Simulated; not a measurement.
# CH6LiSbSi at 3 levels of theory: results, times and hardware

CH6LiSbSi has 10 atoms, and is taken here as neutral and with spin multiplicity 1. A run at the CCSD(T)/def2-SVP level (97 basis functions) took 6.6 s, on 2 threads of an Arm Neoverse V2. Every run below took under ten seconds.

Neighbour distances include: Si–Sb 2.68 Å, Li–Sb 2.89 Å, Si–C 1.82 Å, Li–Si 2.77 Å. Single points, run with an electronic-structure code. Settings: core potential. Each run used 2 threads of an Arm Neoverse V2.

| Method | Basis | Energy (hartree) | Correlation energy (hartree) | HOMO–LUMO gap (eV) | Dipole (D) | Wall time | Notes |
| --- | --- | --- | --- | --- | --- | --- | --- |
| PBE0 | def2-TZVPD (207 functions) | −578.80861 | – | 4.41 | 3.16 | 6.9 s | also forces |
| MP2 | def2-TZVPP (226 functions) | −577.72268 | −0.71387 | – | – | 4.5 s | 10 frozen orbitals |
| CCSD(T) | def2-SVP (97 functions) | −577.29480 | −0.44946 | – | – | 6.6 s | 10 frozen orbitals |

No ratio to PBE0/def2-TZVPD is drawn for MP2/def2-TZVPP or CCSD(T)/def2-SVP, since the runs differ in settings.

The CCSD(T)/def2-SVP run was launched with `dft run input.yaml --threads 2 --pin off --max-ram 4350MiB --events-out events.jsonl --progress --plain --runs-dir runs`.

Times are wall-clock times, each measured once on a shared host, where other jobs can slow it. The times of the program are those of a development build of December 2026. Unless noted, its times include a search for a lower state from other starts. Results belong to these settings; their convergence is not shown here.
